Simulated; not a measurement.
# What HF and r²SCAN cost for Si3H3

Si3H3 (SMILES [SiH][SiH]=[SiH]) has 6 atoms, and is taken here as neutral and with spin multiplicity 2. A run at the r²SCAN-D4/def2-SVP level (69 basis functions) finished in 5.1 s, on 1 thread of an Intel Xeon Platinum 8259CL (Cascade Lake). Every run below took under ten seconds.

Neighbour distances: Si–Si 2.24 to 2.26 Å, Si–H 1.51 to 1.52 Å. Single points, computed with an electronic-structure code. Settings: unrestricted. Each run used 1 thread of an Intel Xeon Platinum 8259CL (Cascade Lake).
- r²SCAN-D4 (def2-SVP, 69 functions; no search from other starts): 5.1 s; energy −869.76663 hartree
- HF (STO-3G, 30 functions): 1.3 s; energy −858.36426 hartree

No cost ratio is given, since the runs differ in settings. ⟨S²⟩ of the unrestricted determinant reaches 1.23, against 0.75 for a pure spin state.

The r²SCAN-D4/def2-SVP run was launched with `dft run input.yaml --threads 1 --pin off --max-ram 2610MiB --events-out events.jsonl --progress --plain --runs-dir runs`.

Each time is the wall time of a single run on a host shared with other jobs, which makes it rough. The program was a development build of December 2026, and later builds may differ in speed. Unless noted, its times include a search for a lower state from other starts. Results belong to these settings; their convergence is not shown here.
